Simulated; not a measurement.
Timings for BSiH4O: PBE, CCSD(T) and more

BSiH4O has 7 atoms, and is taken here as neutral and with spin multiplicity 2. A run at the CCSD(T)/def2-TZVPP level (160 basis functions) took 57 s, on 2 threads of an Arm Neoverse V2. Every run below took under a minute.

Neighbour distances include: Si–O 1.64 Å, B–Si 1.89 Å, Si–H 1.49 Å, O–H 0.96 Å. Single points, run with an electronic-structure code. Settings: def2-TZVPP (160 functions); unrestricted. Hardware for each run: 2 threads of an Arm Neoverse V2.

Method     Energy (hartree)  Correlation energy (hartree)  Wall time  Notes
PBE-D4     −391.72341        –                             2.0 s
r²SCAN-D4  −391.91712        –                             4.7 s
B3LYP-D4   −392.03439        –                             2.7 s
PBE0-D4    −391.75824        –                             2.7 s
ωB97M-V    −391.92866        –                             9.5 s
CCSD(T)    −391.34584        −0.50159                      57 s       7 frozen orbitals

No ratio to PBE-D4 is drawn for the higher levels, because of different settings or searches for a lower state.

The CCSD(T) run was launched with:
    dft run in.yaml --threads 2 --pin off --events-out ev --progress --plain --max-ram 4352MiB

Each time is the wall time of a single run on a host shared with other jobs, which makes it rough. The program was a development build of December 2026, and later builds may differ in speed. Unless noted, its times include a search for a lower state from other starts. The results hold for the settings shown, and need not be converged.
